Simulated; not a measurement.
# C5H6OSSi: results and run times by method

C5H6OSSi (SMILES O=Cc1ccsc1[SiH3]) has 14 atoms, and is taken here as neutral and with spin multiplicity 1. A run at the CCSD(T)/def2-SVP level (150 basis functions) needed 71 s, on 2 threads of an Arm Neoverse V2. Every run below took under five minutes.

Neighbour distances include: C–S 1.73 Å, Si–C 1.89 Å, C–O 1.21 Å, C–C 1.37 to 1.48 Å. Single points, computed with an electronic-structure code. Each run used 2 threads of an Arm Neoverse V2.

| Method | Basis | Energy (hartree) | Correlation energy (hartree) | Wall time | Notes |
| --- | --- | --- | --- | --- | --- |
| MP2 | def2-TZVPP (354 functions) | −955.57394 | −1.31408 | 27 s | 16 frozen orbitals |
| CCSD(T) | def2-SVP (150 functions) | −954.87451 | −1.16139 | 71 s | 16 frozen orbitals |

No cost ratio is given, since the runs differ in settings.

Another geometry was used too. Neighbour distances include: C–S 1.72 to 1.73 Å, Si–C 1.88 Å, C–O 1.21 Å, C–C 1.35 to 1.45 Å. Single point, computed with an electronic-structure code. Settings: def2-SVP (150 functions); no search from other starts. r²SCAN-D4 took 4.5 s on 2 threads of an Arm Neoverse V2. Result: energy −956.41487 hartree, HOMO–LUMO gap 3.49 eV.

The CCSD(T)/def2-SVP run was launched with `dft run input.yaml --threads 2 --pin off --max-ram 5220MiB --events-out events.jsonl --progress --plain --runs-dir runs`.

Each time is the wall time of a single run on a host shared with other jobs, which makes it rough. The times of the program are those of a development build of December 2026. Unless noted, its times include a search for a lower state from other starts. Results belong to these settings; their convergence is not shown here.
